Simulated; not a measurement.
# How long does r²SCAN take for C3H9ClSi3?

C3H9ClSi3 (SMILES C#CC[SiH]([SiH3])[SiH2]Cl) has 16 atoms, and is taken here as neutral and with spin multiplicity 1. A run at the r²SCAN-D4/def2-SVP level (159 basis functions) took 2.7 s, on 4 threads of an Arm Neoverse V1. Every run below took under ten seconds.

Neighbour distances include: Si–Cl 2.04 Å, Si–Si 2.33 Å, Si–C 1.93 Å, C–C 1.20 to 1.44 Å. Single points, run with an electronic-structure code. Hardware for each run: 4 threads of an Arm Neoverse V1.
- r²SCAN-D4 (def2-SVP, 159 functions; no search from other starts): 2.7 s; energy −1447.69753 hartree
- HF (STO-3G, 60 functions): 0.30 s; energy −1428.86124 hartree

No cost ratio is given, since the runs differ in settings.

The r²SCAN-D4/def2-SVP run was launched with `dft run input.yaml --threads 4 --pin off --max-ram 7830MiB --events-out events.jsonl --progress --plain --runs-dir runs`.

Each time is the wall time of a single run on a shared host, where other jobs can slow it. The program was a development build of December 2026, and later builds may differ in speed. Unless noted, its times include a search for a lower state from other starts. Results belong to these settings; their convergence is not shown here.
